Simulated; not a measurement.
# How long does PBE0 take for CH3BGaO?

CH3BGaO has 7 atoms, and is taken here with a charge of +1 and with spin multiplicity 3, which need not be its ground state. A run at the PBE0/def2-TZVPD level (195 basis functions) finished in 1.8 min, on 2 threads of an Arm Neoverse V2. Every run below took under five minutes.

Neighbour distances: Ga–O 2.13 Å, B–O 1.23 Å, B–C 1.51 Å, C–H 1.10 Å. Single point, run with an electronic-structure code. Settings: def2-TZVPD (195 functions); unrestricted. PBE0 took 1.8 min on 2 threads of an Arm Neoverse V2. Result: energy −2064.16007 hartree.

Another geometry was used too. Neighbour distances: Ga–O 2.15 Å, B–O 1.21 Å, B–C 1.51 Å, C–H 1.09 Å. Single point, computed with an electronic-structure code. Settings: def2-SVP (89 functions); unrestricted; no search from other starts. r²SCAN-D4 took 6.3 s on 2 threads of an Arm Neoverse V2. Result: energy −2064.08381 hartree.

The PBE0/def2-TZVPD run was launched with `dft run input.yaml --threads 2 --pin off --max-ram 4350MiB --events-out events.jsonl --progress --plain --runs-dir runs`.

Times are wall-clock times, each measured once on a shared host, where other jobs can slow it. The times of the program are those of a development build of December 2026. Unless noted, its times include a search for a lower state from other starts. The results hold for the settings shown, and need not be converged.
